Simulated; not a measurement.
# The cost of calculations on CH3NTe

CH3NTe (SMILES C1N[Te]1) has 6 atoms, and is taken here as neutral and with spin multiplicity 1. A run at the CCSD(T)/def2-TZVPP level (154 basis functions) finished in 39 s, on 2 threads of an Arm Neoverse V1. Every run below took under a minute.

Neighbour distances include: N–Te 2.14 Å, C–Te 2.16 Å, C–N 1.40 Å, N–H 1.02 Å. Single points, computed with an electronic-structure code. Settings: def2-TZVPP (154 functions); core potential. Each one ran with 2 threads of an Arm Neoverse V1.

| Method | Energy (hartree) | Correlation energy (hartree) | HOMO–LUMO gap (eV) | Wall time | Notes |
| --- | --- | --- | --- | --- | --- |
| PBE-D4 | −362.56360 | – | – | 1.5 s |  |
| r²SCAN-D4 | −362.72989 | – | – | 3.3 s |  |
| B3LYP-D4 | −362.77693 | – | – | 2.1 s |  |
| PBE0-D4 | −362.58138 | – | 4.21 | 2.1 s |  |
| ωB97M-V | −362.60809 | – | – | 8.0 s |  |
| CCSD(T) | −361.90763 | −0.86430 | – | 39 s | 6 frozen orbitals |

With matching settings and hardware, r²SCAN-D4 took about 2.2 times as long as PBE-D4, ωB97M-V about 5.3 times and CCSD(T) about 26 times.

The CCSD(T) run was launched with `dft run in.yaml --threads 2 --pin off --events-out ev --progress --plain --max-ram 4352MiB`.

Times are wall-clock times, each measured once on a host shared with other jobs, which makes it rough. The program was a development build of December 2026, and later builds may differ in speed. Unless noted, its times include a search for a lower state from other starts. Results belong to these settings; their convergence is not shown here.
